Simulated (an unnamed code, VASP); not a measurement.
# What r²SCAN cost for PdAsCl5

The system is a crystal of composition PdAsCl5. A relaxation of cell and atoms at the r²SCAN+rVV10 level (7 atoms, 6×6×4 k mesh) took 63 min in VASP, with 1 MPI rank on an AMD EPYC (Zen 5).

Starting cell: 7 atoms, space group P4/mmm, edges of 4.438, 4.438 and 6.689 Å, angles of 90°, 18.82 Å³ per atom. Relaxation of cell and atoms, computed with VASP 6.6.1. Settings: plane waves to 550 eV with PAW (As, Cl, Pd); a 6×6×4 k mesh; no spin polarisation. r²SCAN+rVV10 took 63 min with 1 MPI rank on an AMD EPYC (Zen 5). Result: relaxed volume 19.50 Å³/atom, no gap.

The time of r²SCAN+rVV10 includes a first relaxation with PBE, which took 4.2 min.

Starting cell: 7 atoms, space group P4/mmm, edges of 4.716, 4.716 and 8.350 Å, angles of 90°, 26.53 Å³ per atom. Relaxation of cell and atoms, computed with the unnamed code. Further output: fields on a grid. Settings: plane waves to 420 eV with PAW; a 4×4×4 k mesh; no spin polarisation; PBEsol. Result: relaxed volume 18.82 Å³/atom, no gap.

Each step of the r²SCAN+rVV10 run was launched with `mpirun -np 1 vasp_std > vasp.out`.

Each time is the wall time of a single run on a host shared with other jobs, which makes it rough. The unnamed code was a development build of December 2026. The results hold for the settings shown, and need not be converged.
